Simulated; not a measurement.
# C2H3NS at 8 levels of theory: results, times and hardware

C2H3NS has 7 atoms, and is taken here with a charge of +1 and with spin multiplicity 2. A run at the CCSD(T)/def2-TZVPP level (177 basis functions) took 3.2 min, on 2 threads of an Arm Neoverse V1. Every run below took under five minutes.

Neighbour distances include: C–S 1.61 Å, C–N 1.26 Å, C–C 1.48 Å, N–H 1.03 Å. Single points, computed with an electronic-structure code. Settings: unrestricted. Each one ran with 2 threads of an Arm Neoverse V1.

| Method | Basis | Energy (hartree) | Correlation energy (hartree) | Wall time | Notes |
| --- | --- | --- | --- | --- | --- |
| PBE-D4 | def2-TZVPP (177 functions) | −530.30369 | – | 8.0 s |  |
| r²SCAN-D4 | def2-TZVPP (177 functions) | −530.52495 | – | 16 s |  |
| B3LYP-D4 | def2-TZVPP (177 functions) | −530.65280 | – | 11 s |  |
| PBE0-D4 | def2-TZVPP (177 functions) | −530.33038 | – | 9.0 s |  |
| ωB97M-V | def2-TZVPP (177 functions) | −530.54988 | – | 19 s |  |
| B2PLYP | def2-TZVPP (177 functions) | −530.38838 | – | 26 s | 8 frozen orbitals |
| MP2 | def2-QZVPP (331 functions) | −529.84226 | −0.65211 | 2.3 min | 8 frozen orbitals |
| CCSD(T) | def2-TZVPP (177 functions) | −529.87404 | −0.70090 | 3.2 min | 8 frozen orbitals |

No ratio to PBE-D4/def2-TZVPP is drawn for the higher levels, because of different settings or searches for a lower state. ⟨S²⟩ of the unrestricted determinant reaches 1.28, against 0.75 for a pure spin state. The T1 diagnostic reaches 0.053, so coupled cluster is less dependable here than usual.

The CCSD(T)/def2-TZVPP run was launched with `dft run in.yaml --threads 2 --pin off --events-out ev --progress --plain --max-ram 4352MiB`.

Each time is the wall time of a single run on a host shared with other jobs, which makes it rough. The program was a development build of December 2026, and later builds may differ in speed. Unless noted, its times include a search for a lower state from other starts. The results hold for the settings shown, and need not be converged.
